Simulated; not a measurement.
# Timings for Cd4TeSe3: PBE and r²SCAN

The system is a crystal of composition Cd4TeSe3. A run at the r²SCAN level (8 atoms, 6×6×6 k mesh) needed 3.4 min, on 1 thread of an Intel Xeon at 2.5 GHz (Skylake/Cascade Lake), building on an earlier run. Every run below took under five minutes.

Cell: 8 atoms, space group P-43m, edges of 6.302 Å, angles of 90°, 31.29 Å³ per atom. Single points, computed with an electronic-structure code. Settings: no spin polarisation. Each one ran with 1 thread of an Intel Xeon at 2.5 GHz (Skylake/Cascade Lake).

| Method | Basis | k mesh | Gap (eV) | Pressure (GPa) | Largest force (eV/Å) | Wall time | Notes |
| --- | --- | --- | --- | --- | --- | --- | --- |
| PBE | PAW, 420 eV | 2×2×2 | 0.41 | 0.1 | 0.014 | 8.6 s | also forces and stress |
| r²SCAN | PAW, 500 eV | 6×6×6 | 0.89 | – | – | 3.4 min | started from an earlier run; also analysis of states |

No ratio is drawn from the two times, since the runs differ in settings.

The r²SCAN run was launched with `dft run input.yaml --threads 1 --pin off --max-ram 2560MiB --backend cpu --events-out ev --progress --plain --runs-dir out`.

Each time is the wall time of a single run on a shared host, where other jobs can slow it. The times of the program are those of a development build of December 2026. Gaps are read on the k mesh, which can miss the band edges. The results hold for the settings shown, and need not be converged.
